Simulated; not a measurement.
# What PBE and MP2 cost for C8H18As2N2Ni

C8H18As2N2Ni has 31 atoms, and is taken here as neutral and with spin multiplicity 1. A run at the MP2/def2-SVP level (325 basis functions) needed 47 s, on 4 threads of an Arm Neoverse V1, building on an earlier run. Every run below took under a minute.

Neighbour distances include: Ni–As 2.26 Å, C–As 1.95 Å, Ni–C 1.84 Å, C–N 1.18 Å. Single points, run with an electronic-structure code. Settings: no search from other starts. Each one ran with 4 threads of an Arm Neoverse V1.

| Method | Basis | Energy (hartree) | Correlation energy (hartree) | HOMO–LUMO gap (eV) | Dipole (D) | Wall time | Notes |
| --- | --- | --- | --- | --- | --- | --- | --- |
| PBE-D4 | def2-SVP (325 functions) | −6402.84944 | – | 2.84 | – | 12 s | started from an earlier run |
| r²SCAN-D4 | def2-TZVP (559 functions) | −6405.26221 | – | 3.24 | 0.05 | 52 s | started from an earlier run; also forces |
| HF | 6-31G (207 functions) | −6396.41613 | – | 11.67 | – | 12 s |  |
| B3LYP-D4 | 6-31G (207 functions) | −6404.46110 | – | 5.10 | – | 14 s |  |
| PBE0-D4 | def2-SVP (325 functions) | −6402.99901 | – | 6.08 | – | 24 s | started from an earlier run |
| MP2 | def2-SVP (325 functions) | −6398.85730 | −2.40790 | – | – | 47 s | 33 frozen orbitals; started from an earlier run |

At the same numerical settings on the same kind of machine, B3LYP-D4/6-31G took about 1.1 times as long as HF/6-31G. No ratio to HF/6-31G is drawn for PBE0-D4/def2-SVP or MP2/def2-SVP, since the runs differ in settings.

The MP2/def2-SVP run was launched with `dft run in.yaml --threads 4 --pin off --events-out ev --progress --plain --max-ram 9574MiB`.

Each time is the wall time of a single run on a host shared with other jobs, which makes it rough. The program was a development build of December 2026, and later builds may differ in speed. The results hold for the settings shown, and need not be converged.
